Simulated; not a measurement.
# How long does HSE06 take for NaGa47N47?

The system is a supercell of composition NaGa47N47 with a charge of +1 per cell. A run at the HSE06 level (95 atoms, 1×1×1 shifted k mesh) finished in 28 s, on one NVIDIA H100 GPU and 4 threads of an AMD EPYC 7R13 (Zen 3), building on an earlier run. Every run below took under a minute.

Cell: 95 atoms, edges of 11.150, 11.150 and 10.487 Å, angles of 90°, 90° and 120°, 11.88 Å³ per atom. Single points with forces, computed with an electronic-structure code. Settings: no spin polarisation. Each run used one NVIDIA H100 GPU and 4 threads of an AMD EPYC 7R13 (Zen 3).
- PBE (plane waves to 420 eV with PAW (an earlier set); 2×2×2 shifted mesh; started from an earlier run; also populations and analysis of states): 10 s; gap 1.10 eV, largest force 0.034 eV/Å
- r²SCAN (plane waves to 500 eV with PAW (an earlier set); 1×1×1 shifted mesh): 6.4 s; gap 1.44 eV, largest force 0.197 eV/Å
- HSE06 (plane waves to 420 eV with PAW (an earlier set); 1×1×1 shifted mesh; started from an earlier run; also populations and analysis of states): 28 s; gap 2.18 eV, largest force 0.361 eV/Å

No ratio to PBE is drawn for r²SCAN or HSE06, since the runs differ in settings.

Each time is the wall time of a single run on a shared host, where other jobs can slow it. Other jobs may have used the GPU too. The program was a development build of December 2026, and later builds may differ in speed. Gaps lie between the cell's highest filled and lowest empty level on the k mesh. The results hold for the settings shown, and need not be converged.
